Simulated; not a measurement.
# How long does CCSDT(Q) take for BGeP?

BGeP has 3 atoms, and is taken here as neutral and with spin multiplicity 1. A run at the CCSDT(Q)/cc-pVDZ level (59 basis functions) finished in 49 s, on 1 thread of an AMD EPYC. Every run below took under five minutes.

Neighbour distances: Ge–P 2.13 Å, B–P 1.90 Å. Single points, run with an electronic-structure code. Settings: cc-pVDZ (59 functions). Hardware for each run: 1 thread of an AMD EPYC.

| Method | Energy (hartree) | Correlation energy (hartree) | Dipole (D) | Wall time | Notes |
| --- | --- | --- | --- | --- | --- |
| LDA | −2438.35979 | – | – | 12 s | unrestricted |
| PBE | −2442.55145 | – | – | 27 s | unrestricted |
| r²SCAN | −2442.99810 | – | 2.40 | 72 s | unrestricted; also forces |
| HF | −2440.64106 | – | – | 32 s | unrestricted |
| B3LYP | −2443.12000 | – | – | 12 s | unrestricted |
| PBE0 | −2442.62503 | – | 2.96 | 17 s | unrestricted; also forces |
| ωB97M-V | −2442.91177 | – | 3.23 | 25 s | unrestricted; also forces |
| B2PLYP | −2442.47918 | – | – | 43 s | 20 frozen orbitals; unrestricted |
| RPA@PBE | −2441.05582 | −0.46585 | – | 43 s | 20 frozen orbitals; unrestricted |
| CCSD(T) | −2440.93987 | −0.30354 | – | 25 s | 20 frozen orbitals; also forces |
| CCSDT(Q) | −2440.94462 | −0.30829 | – | 49 s | 20 frozen orbitals |

No ratio to PBE is drawn for the higher levels, because of different settings or searches for a lower state. ⟨S²⟩ of the unrestricted determinant reaches 0.52, against 0.00 for a pure spin state. CCSDT(Q) lies 4.75 millihartree below CCSD(T). The T1 diagnostic reaches 0.062, so coupled cluster is less dependable here than usual. A busy host probably lengthened the runs of HF, RPA@PBE and CCSD(T).

Another geometry was used too. Neighbour distances: Ge–P 2.16 Å, B–P 1.89 Å. The geometry need not be a minimum. Single points, run with an electronic-structure code. Settings: cc-pVDZ (59 functions). Each run used 1 thread of an AMD EPYC.

| Method | Energy (hartree) | Correlation energy (hartree) | Wall time | Notes |
| --- | --- | --- | --- | --- |
| PBE | −2442.55224 | – | 23 s | unrestricted |
| MP2 | −2440.90196 | −0.26659 | 7.0 s | 15 frozen orbitals |

No ratio is drawn from the two times, since the runs differ in settings.

The CCSDT(Q) run was launched with `dft run in.yaml --threads 1 --pin off --events-out ev --progress --plain --max-ram 2393MiB`.

Times are wall-clock times, each measured once on a shared host, where other jobs can slow it. The program was a development build of December 2026, and later builds may differ in speed. Unless noted, its times include a search for a lower state from other starts. Results belong to these settings; their convergence is not shown here.
